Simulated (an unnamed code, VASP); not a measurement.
# Mg3Ce at 2 levels of theory: results, times and hardware

The system is a crystal of composition Mg3Ce. A run at the r²SCAN level (4 atoms, 12×12×4 k mesh) took 16 s in the unnamed code, on 4 threads of an Arm Neoverse V2.

Starting cell: 4 atoms, space group P-6m2, edges of 3.120, 3.120 and 11.134 Å, angles of 90°, 90° and 120°, 23.46 Å³ per atom. Relaxation of cell and atoms, computed with VASP 6.6.1. Further output: populations. Settings: plane waves to 600 eV with PAW (Ce, Mg); an 8×8×2 k mesh; spin-polarised; PBE. Result: relaxed volume 23.94 Å³/atom, no gap.

Another cell: 4 atoms, space group P-6m2, edges of 3.124, 3.124 and 11.137 Å, angles of 90°, 90° and 120°, 23.53 Å³ per atom. Single point with forces and stress, run with the unnamed code. Settings: plane waves to 500 eV with PAW; a 12×12×4 k mesh; no spin polarisation. r²SCAN took 16 s on 4 threads of an Arm Neoverse V2. Result: no gap, pressure 0.0 GPa.

The r²SCAN run was launched with `dft run input.yaml --threads 4 --pin off --max-ram 7168MiB --backend cpu --events-out ev --progress --plain --runs-dir out`.

Each time is the wall time of a single run on a shared host, where other jobs can slow it. The times of the unnamed code are those of a development build of December 2026. Some runs may not have reached the lowest state. Results belong to these settings; their convergence is not shown here.
